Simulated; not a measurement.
# Al6Si4: results and run times by method

Al6Si4 has 10 atoms, and is taken here with a charge of −1 and with spin multiplicity 2. A run at the PBE0-D4/def2-TZVP level (370 basis functions) needed 2.1 min, on 4 threads of an Arm Neoverse V2.

Neighbour distances: Si–Si 2.40 to 2.53 Å, Al–Si 2.43 to 2.80 Å, Al–Al 2.61 to 2.95 Å. Single points, run with an electronic-structure code. Settings: def2-TZVP (370 functions); unrestricted; no search from other starts. Each run used 4 threads of an Arm Neoverse V2.

| Method | Energy (hartree) | Wall time | Notes |
| --- | --- | --- | --- |
| PBE-D4 | −2611.45293 | 26 s | started from an earlier run |
| B97M-V | −2612.15358 | 1.9 min | started from an earlier run |
| PBE0-D4 | −2611.64836 | 2.1 min |  |

No ratio to PBE-D4 is drawn for B97M-V or PBE0-D4, because of different settings or a start from an earlier run.

The PBE0-D4 run was launched with `dft run in.yaml --threads 4 --pin off --events-out ev --progress --plain --max-ram 6963MiB`.

Each time is the wall time of a single run on a host shared with other jobs, which makes it rough. The times of the program are those of a development build of December 2026. Results belong to these settings; their convergence is not shown here.
